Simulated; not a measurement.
# Timings for LiWS3: PBE and r²SCAN

The system is a crystal of composition LiWS3. A run at the r²SCAN level (5 atoms, 10×6×6 k mesh) needed 92 s, on 1 thread of an Intel Xeon 6975P-C (Granite Rapids).

Starting cell: 5 atoms, space group Amm2, edges of 3.264, 5.819 and 5.819 Å, angles of 63.8°, 90° and 90°, 19.84 Å³ per atom. Relaxation of cell and atoms, run with an electronic-structure code. Settings: plane waves to 420 eV with PAW; a 4×3×3 k mesh; no spin polarisation. PBE took 16 s on 1 thread of an Intel Xeon 6975P-C (Granite Rapids). Result: relaxed volume 28.04 Å³/atom, no gap.

Another cell: 5 atoms, space group Amm2, edges of 3.537, 6.660 and 6.660 Å, angles of 65.9°, 90° and 90°, 28.65 Å³ per atom. Single point with forces, stress and populations, run with an electronic-structure code. Settings: plane waves to 500 eV with PAW; a 10×6×6 k mesh; spin-polarised. r²SCAN took 92 s on 1 thread of an Intel Xeon 6975P-C (Granite Rapids). Result: no gap, pressure −0.9 GPa, largest force 0.322 eV/Å, net moment 0.82 μB.

The r²SCAN run was launched with `dft run input.yaml --threads 1 --pin off --max-ram 2560MiB --backend cpu --events-out ev --progress --plain --runs-dir out`.

Each time is the wall time of a single run on a shared host, where other jobs can slow it. The program was a development build of December 2026, and later builds may differ in speed. With spin, its times can include a search for a lower state. The 4×3×3 mesh is coarse, and a denser one would cost more. Some runs may not have reached the lowest state. The results hold for the settings shown, and need not be converged.
